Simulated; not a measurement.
# C3NiO3: results and run times by method

C3NiO3 has 7 atoms, and is taken here as neutral and with spin multiplicity 1. A run at the CCSD(T)/def2-SVP level (115 basis functions) took 38 s, on 2 threads of an Intel Xeon 6975P-C (Granite Rapids). Every run below took under a minute.

Neighbour distances: Ni–O 2.02 Å, Ni–C 1.76 to 2.06 Å, C–O 1.14 to 1.17 Å. Single points, run with an electronic-structure code. Each run used 2 threads of an Intel Xeon 6975P-C (Granite Rapids).

| Method | Basis | Energy (hartree) | Correlation energy (hartree) | Wall time | Notes |
| --- | --- | --- | --- | --- | --- |
| MP2 | def2-TZVPP (250 functions) | −1847.25430 | −2.20892 | 17 s | 11 frozen orbitals |
| CCSD(T) | def2-SVP (115 functions) | −1845.89331 | −1.47552 | 38 s | 11 frozen orbitals |

No cost ratio is given, since the runs differ in settings.

Another geometry was used too. Neighbour distances: Ni–O 1.89 Å, Ni–C 1.78 to 1.88 Å, C–O 1.13 to 1.15 Å. Single point, computed with an electronic-structure code. Settings: def2-SVP (115 functions); no search from other starts. r²SCAN-D4 took 2.2 s on 2 threads of an Intel Xeon 6975P-C (Granite Rapids). Result: energy −1847.70398 hartree, HOMO–LUMO gap 2.88 eV.

The CCSD(T)/def2-SVP run was launched with `dft run input.yaml --threads 2 --pin off --max-ram 5220MiB --events-out events.jsonl --progress --plain --runs-dir runs`.

Each time is the wall time of a single run on a host shared with other jobs, which makes it rough. The times of the program are those of a development build of December 2026. Unless noted, its times include a search for a lower state from other starts. The results hold for the settings shown, and need not be converged.
